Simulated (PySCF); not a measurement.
# C2H2NaO at 5 levels of theory: results, times and hardware

C2H2NaO has 6 atoms, and is taken here with a charge of +1 and with spin multiplicity 1. A run at the HSE06/def2-TZVP level (137 basis functions) took 4.7 s in PySCF, on 1 thread of an Arm Neoverse V2. Every run below took under ten seconds.

Neighbour distances include: Na–C 2.48 to 3.01 Å, C–O 1.27 Å, C–C 1.23 Å, O–H 0.97 Å. Single points, run with PySCF 2.14.0 (with in-house routines). Settings: def2-TZVP (137 functions); density fitting. Each one ran with 1 thread of an Arm Neoverse V2.

| Method | Energy (hartree) | HOMO–LUMO gap (eV) | Wall time |
| --- | --- | --- | --- |
| BP86-D3(BJ) | −314.72955 | 5.20 | 4.2 s |
| OPBE | −314.60345 | 4.73 | 4.5 s |
| r²SCAN-D3(BJ) | −314.60667 | 5.89 | 7.0 s |
| HSE06 | −314.46732 | 6.10 | 4.7 s |
| PBE0-D3(BJ) | −314.44316 | 6.82 | 2.1 s |

At the same numerical settings on the same kind of machine, HSE06 took about 1.1 times as long as BP86-D3(BJ). No ratio to BP86-D3(BJ) is drawn for r²SCAN-D3(BJ) or PBE0-D3(BJ), because of different settings or a very short run.

Times are wall-clock times, each measured once on a shared host, where other jobs can slow it. The results hold for the settings shown, and need not be converged.
